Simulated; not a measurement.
# Timings for Am: PBE, HSE06 and more

The system is a periodic cell of composition Am. A run at the HSE06 level (1 atom, 1×1×1 k mesh) needed 23 s, on 4 threads of an Arm Neoverse V1.

Cell: 1 atom, edges of 14.000, 14.400 and 14.800 Å, angles of 90°. Single points, computed with an electronic-structure code. Settings: a 1×1×1 k mesh; spin-polarised; symmetry off. Each one ran with 4 threads of an Arm Neoverse V1.
- PBE (plane waves to 420 eV with PAW (another set)): 13 s; gap 2.09 eV, net moment 7.00 μB
- r²SCAN (plane waves to 500 eV with PAW (another set)): 16 min; gap 2.20 eV, net moment 7.00 μB
- HSE06 (plane waves to 420 eV with PAW (another set); also fields on a grid): 23 s; gap 2.70 eV, net moment 7.00 μB
- PBE0 (plane waves to 420 eV with PAW (another set); also fields on a grid): 24 s; gap 3.44 eV, net moment 7.00 μB
- r²SCAN0 (plane waves to 500 eV with PAW (another set)): 3.1 min; gap 3.51 eV, net moment 7.00 μB

No ratio to PBE is drawn for the higher levels, since the runs differ in settings. From PBE to HSE06 the gap goes from 2.09 to 2.70 eV.

The HSE06 run was launched with `dft run input.yaml --threads 4 --pin off --max-ram 10240MiB --backend cpu --events-out ev --progress --plain --runs-dir out`.

Times are wall-clock times, each measured once on a host shared with other jobs, which makes it rough. The times of the program are those of a development build of December 2026. With spin, its times can include a search for a lower state. Gaps lie between the cell's highest filled and lowest empty level on the k mesh. Results belong to these settings; their convergence is not shown here.
